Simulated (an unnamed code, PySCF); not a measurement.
# Timings for C2H6NaO2: LDA, PBE0 and more

C2H6NaO2 has 11 atoms, and is taken here with a charge of +1 and with spin multiplicity 1. A run at the PBE0-D3(BJ)/def2-TZVP level (192 basis functions) needed 6.9 s in PySCF, on 1 thread of an Arm Neoverse V1.

Neighbour distances include: Na–O 2.15 Å, C–O 1.41 to 1.43 Å, C–C 1.52 Å, O–H 0.96 to 0.98 Å. Single points, run with PySCF 2.14.0 (with in-house routines). Settings: def2-TZVP (192 functions); density fitting. Each run used 1 thread of an Arm Neoverse V1.

| Method | Energy (hartree) | HOMO–LUMO gap (eV) | Wall time |
| --- | --- | --- | --- |
| LDA | −389.82120 | 4.85 | 13 s |
| BLYP-D3(BJ) | −392.42268 | 4.26 | 15 s |
| BHandHLYP | −392.34597 | 8.60 | 6.2 s |
| PBE0-D3(BJ) | −392.12777 | 6.79 | 6.9 s |

On like hardware and at like settings, PBE0-D3(BJ) took about 0.55 times as long as LDA. A ratio under one can come from fewer iterations or a quieter host.

Another geometry was used too. Neighbour distances include: Na–O 1.97 Å, C–O 1.41 to 1.43 Å, C–C 1.53 Å, O–H 0.96 to 0.99 Å. Single point, run with the unnamed code. Settings: def2-SVP (101 functions); no search from other starts. r²SCAN-D4 result: energy −391.99675 hartree.

The r²SCAN-D4/def2-SVP run was launched with `dft run input.yaml --threads 2 --pin off --max-ram 4350MiB --events-out events.jsonl --progress --plain --runs-dir runs`.

Each time is the wall time of a single run on a host shared with other jobs, which makes it rough. The unnamed code was a development build of December 2026. The results hold for the settings shown, and need not be converged.
